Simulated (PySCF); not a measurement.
Timings for C3H6Br2: CAM-B3LYP and PBE0

C3H6Br2 (SMILES CC(Br)CBr) has 11 atoms, and is taken here as neutral and with spin multiplicity 1. An NMR calculation at the PBE0/pcSseg-1 level (163 basis functions) finished in 69 s in PySCF, on 1 thread of an Intel Xeon at 2.5 GHz.

Neighbour distances: C–Br 1.95 to 1.97 Å, C–C 1.51 Å, C–H 1.10 Å. TDDFT calculation with polarisability, computed with PySCF 2.14.0 (with in-house routines). Settings: def2-SVPD (190 functions); density fitting; continuum solvent, dichloromethane. CAM-B3LYP (6 singlets) took 1.9 min on 1 thread of an Intel Xeon at 2.5 GHz. Result: lowest singlet excitation 6.07 eV, HOMO–LUMO gap 9.68 eV.

The geometry is the same as above. NMR calculation, computed with PySCF 2.14.0 (with in-house routines). Settings: pcSseg-1 (163 functions); density fitting; continuum solvent, water. PBE0 took 69 s on 1 thread of an Intel Xeon at 2.5 GHz. Result: mean C shielding 139.9 ppm, mean H shielding 28.48 ppm, HOMO–LUMO gap 7.57 eV.

Times are wall-clock times, each measured once on a host shared with other jobs, which makes it rough. The results hold for the settings shown, and need not be converged.
